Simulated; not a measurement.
# In15AsO24 at 3 levels of theory: results, times and hardware

The system is a supercell of composition In15AsO24. A run at the HSE06 level (40 atoms, 1×1×1 shifted k mesh) finished in 63 s, on 8 threads of an Arm Neoverse V2, building on an earlier run. Every run below took under five minutes.

Cell: 40 atoms, edges of 8.910 Å, angles of 109.5°, 13.61 Å³ per atom. Single points with forces, run with an electronic-structure code. Settings: a 1×1×1 shifted k mesh; no spin polarisation. Hardware for each run: 8 threads of an Arm Neoverse V2.

| Method | Basis | Gap (eV) | Largest force (eV/Å) | Wall time | Notes |
| --- | --- | --- | --- | --- | --- |
| PBE | PAW (an earlier set), 550 eV | 2.51 | 0.020 | 9.0 s |  |
| r²SCAN | PAW (an earlier set), 500 eV | 2.84 | 0.591 | 9.3 s |  |
| HSE06 | PAW (an earlier set), 420 eV | 3.67 | 0.788 | 63 s | started from an earlier run; also populations and analysis of states |

No ratio to PBE is drawn for r²SCAN or HSE06, since the runs differ in settings.

The HSE06 run was launched with `dft run input.yaml --threads 8 --pin off --max-ram 19783MiB --backend cpu --events-out ev --progress --plain --runs-dir out`.

Times are wall-clock times, each measured once on a host shared with other jobs, which makes it rough. The times of the program are those of a development build of December 2026. Gaps lie between the cell's highest filled and lowest empty level on the k mesh. The 1×1×1 mesh is coarse, and a denser one would cost more. The results hold for the settings shown, and need not be converged.
